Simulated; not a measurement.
# What HF and r²SCAN cost for CuSiHBrCl

CuSiHBrCl has 5 atoms, and is taken here as neutral and with spin multiplicity 1. A run at the r²SCAN-D4/def2-SVP level (104 basis functions) took 1.8 s, on 1 thread of an AMD EPYC 9R45 (Zen 5).

Neighbour distances include: Cu–Br 2.33 Å, Si–Br 2.45 Å, Cu–Si 2.71 Å, Si–Cl 2.03 Å. Single points, computed with an electronic-structure code. Each run used 1 thread of an AMD EPYC 9R45 (Zen 5).

| Method | Basis | Energy (hartree) | HOMO–LUMO gap (eV) | Wall time | Notes |
| --- | --- | --- | --- | --- | --- |
| r²SCAN-D4 | def2-SVP (104 functions) | −4964.17107 | 2.17 | 1.8 s | no search from other starts |
| HF | STO-3G (55 functions) | −4905.78879 | – | 3.3 s |  |

No cost ratio is given, since the runs differ in settings.

The r²SCAN-D4/def2-SVP run was launched with `dft run input.yaml --threads 1 --pin off --max-ram 2610MiB --events-out events.jsonl --progress --plain --runs-dir runs`.

Each time is the wall time of a single run on a host shared with other jobs, which makes it rough. The times of the program are those of a development build of December 2026. Unless noted, its times include a search for a lower state from other starts. The results hold for the settings shown, and need not be converged.
